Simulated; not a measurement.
# Timings for MgSiH3O: PBE, CCSD(T) and more

MgSiH3O has 6 atoms, and is taken here with a charge of +1 and with spin multiplicity 1. A run at the CCSD(T)/def2-TZVPP level (147 basis functions) finished in 31 s, on 2 threads of an Arm Neoverse N1. Every run below took under a minute.

Neighbour distances include: Mg–Si 2.95 Å, Si–O 1.72 Å, Mg–O 2.03 Å, Si–H 1.59 Å. Single points, run with an electronic-structure code. Settings: def2-TZVPP (147 functions). Hardware for each run: 2 threads of an Arm Neoverse N1.
- PBE-D4: 2.0 s; energy −566.03682 hartree
- r²SCAN-D4: 4.9 s; energy −566.29566 hartree
- B3LYP-D4: 3.1 s; energy −566.44473 hartree
- PBE0-D4: 2.7 s; energy −566.08049 hartree, HOMO–LUMO gap 4.19 eV
- ωB97M-V: 11 s; energy −566.33925 hartree
- CCSD(T) (7 frozen orbitals): 31 s; energy −565.56117 hartree, correlation energy −0.58733 hartree

On like hardware and at like settings, r²SCAN-D4 took about 2.4 times as long as PBE-D4, ωB97M-V about 5.1 times and CCSD(T) about 15 times.

The CCSD(T) run was launched with `dft run in.yaml --threads 2 --pin off --events-out ev --progress --plain --max-ram 4352MiB`.

Each time is the wall time of a single run on a host shared with other jobs, which makes it rough. The program was a development build of December 2026, and later builds may differ in speed. Unless noted, its times include a search for a lower state from other starts. Results belong to these settings; their convergence is not shown here.
